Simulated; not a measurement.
# What r²SCAN and CCSD(T) cost for C4H3FOS

C4H3FOS (SMILES FC1=CC(=S)OC1) has 10 atoms, and is taken here as neutral and with spin multiplicity 1. A run at the CCSD(T)/def2-SVP level (117 basis functions) took 21 s, on 2 threads of an Arm Neoverse V1. Every run below took under a minute.

Neighbour distances include: C–S 1.63 Å, C–F 1.32 Å, C–O 1.37 to 1.42 Å, C–C 1.34 to 1.50 Å. Single points, computed with an electronic-structure code. Each run used 2 threads of an Arm Neoverse V1.

| Method | Basis | Energy (hartree) | Correlation energy (hartree) | Wall time | Notes |
| --- | --- | --- | --- | --- | --- |
| MP2 | def2-TZVPP (270 functions) | −726.42014 | −1.26740 | 11 s | 11 frozen orbitals |
| CCSD(T) | def2-SVP (117 functions) | −725.70160 | −1.07862 | 21 s | 11 frozen orbitals |

No cost ratio is given, since the runs differ in settings.

Another geometry was used too. Neighbour distances include: C–S 1.62 Å, C–F 1.32 Å, C–O 1.35 to 1.41 Å, C–C 1.34 to 1.50 Å. Single point, computed with an electronic-structure code. Settings: def2-SVP (117 functions); no search from other starts. r²SCAN-D4 took 2.5 s on 2 threads of an Arm Neoverse V1. Result: energy −726.88917 hartree.

The CCSD(T)/def2-SVP run was launched with `dft run input.yaml --threads 2 --pin off --max-ram 4350MiB --events-out events.jsonl --progress --plain --runs-dir runs`.

Each time is the wall time of a single run on a shared host, where other jobs can slow it. The program was a development build of December 2026, and later builds may differ in speed. Unless noted, its times include a search for a lower state from other starts. The results hold for the settings shown, and need not be converged.
